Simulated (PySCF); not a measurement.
# Timings for C7H13NSi: ωB97X-D and PBE0

C7H13NSi (SMILES C#CC1C[SiH](N)CC1C) has 22 atoms, and is taken here as neutral and with spin multiplicity 1. An NMR calculation at the PBE0/pcSseg-1 level (225 basis functions) needed 59 s in PySCF, on 1 thread of an Intel Xeon Platinum 8259CL (Cascade Lake). Every run below took under five minutes.

Neighbour distances include: Si–N 1.74 Å, Si–C 1.89 Å, C–C 1.21 to 1.55 Å, Si–H 1.50 Å. NMR calculations, computed with PySCF 2.14.0 (with in-house routines). Settings: pcSseg-1 (225 functions); density fitting. Each run used 1 thread of an Intel Xeon Platinum 8259CL (Cascade Lake).
- PBE0 (continuum solvent, tetrahydrofuran): 59 s; mean C shielding 141.0 ppm, mean H shielding 29.76 ppm, HOMO–LUMO gap 8.18 eV
- ωB97X-D: 74 s; mean C shielding 141.4 ppm, mean H shielding 30.03 ppm, HOMO–LUMO gap 11.82 eV

No ratio is drawn from the two times, since the runs differ in settings.

Times are wall-clock times, each measured once on a host shared with other jobs, which makes it rough. The results hold for the settings shown, and need not be converged.
